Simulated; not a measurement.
C3H5O: results and run times by method

C3H5O has 9 atoms, and is taken here with a charge of +1 and with spin multiplicity 1. A run at the CCSD(T)/def2-TZVPP level (194 basis functions) finished in 60 s, on 2 threads of an Arm Neoverse V1.

Neighbour distances: C–O 1.11 Å, C–C 1.42 to 1.54 Å, C–H 1.09 to 1.10 Å. Single points, run with an electronic-structure code. Settings: def2-TZVPP (194 functions). Each run used 2 threads of an Arm Neoverse V1.

Method     Energy (hartree)  Correlation energy (hartree)  HOMO–LUMO gap (eV)  Wall time  Notes
PBE-D4     −192.09078        –                             –                   1.8 s
r²SCAN-D4  −192.21443        –                             –                   3.9 s
B3LYP-D4   −192.33336        –                             –                   2.4 s
PBE0-D4    −192.10002        –                             8.59                3.1 s
ωB97M-V    −192.24343        –                             –                   8.0 s
CCSD(T)    −191.93698        −0.75557                      –                   60 s       4 frozen orbitals

With matching settings and hardware, r²SCAN-D4 took about 2.1 times as long as PBE-D4, ωB97M-V about 4.5 times and CCSD(T) about 33 times.

Neighbour distances at the start: C–O 1.12 Å, C–C 1.38 to 1.56 Å, C–H 1.09 to 1.10 Å. Geometry optimisations, computed with an electronic-structure code.

Method     Basis                      Energy (hartree)  Wall time  Hardware
PBE-D4     def2-SVP (81 functions)    −191.87228        6.4 s      1 thread, Intel Xeon 6975P-C (Granite Rapids)
r²SCAN-D4  def2-SVP (81 functions)    −191.98862        13 s       2 threads, Intel Xeon Platinum 8259CL (Cascade Lake)
PBE0-D4    def2-TZVP (154 functions)  −192.09836        22 s       2 threads, Arm Neoverse V1

No ratio to PBE-D4/def2-SVP is drawn for r²SCAN-D4/def2-SVP or PBE0-D4/def2-TZVP, since the runs differ in hardware or settings.

The CCSD(T)/def2-TZVPP run was launched with:
    dft run in.yaml --threads 2 --pin off --events-out ev --progress --plain --max-ram 4352MiB

Times are wall-clock times, each measured once on a shared host, where other jobs can slow it. The times of the program are those of a development build of December 2026. Unless noted, its times include a search for a lower state from other starts. Results belong to these settings; their convergence is not shown here.
